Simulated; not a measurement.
What HF and r²SCAN cost for CH4FO2Si

CH4FO2Si (SMILES O.[CH2]O[Si]F) has 9 atoms, and is taken here as neutral and with spin multiplicity 2. A run at the r²SCAN-D4/def2-SVP level (94 basis functions) took 2.9 s, on 2 threads of an Arm Neoverse V2. Every run below took under ten seconds.

Neighbour distances include: Si–F 1.64 Å, Si–O 1.64 Å, C–O 1.32 Å, O–H 0.96 Å. No bond of normal length joins CH2FOSi and H2O, which come within 2.46 Å. Single points, run with an electronic-structure code. Settings: unrestricted. Hardware for each run: 2 threads of an Arm Neoverse V2.

Method     Basis                    Energy (hartree)  Wall time  Notes
r²SCAN-D4  def2-SVP (94 functions)  −579.81118        2.9 s      no search from other starts
HF         STO-3G (33 functions)    −570.99212        0.16 s

No cost ratio is given, since the runs differ in settings.

The r²SCAN-D4/def2-SVP run was launched with:
    dft run input.yaml --threads 2 --pin off --max-ram 4350MiB --events-out events.jsonl --progress --plain --runs-dir runs

Times are wall-clock times, each measured once on a host shared with other jobs, which makes it rough. The program was a development build of December 2026, and later builds may differ in speed. Unless noted, its times include a search for a lower state from other starts. Results belong to these settings; their convergence is not shown here.
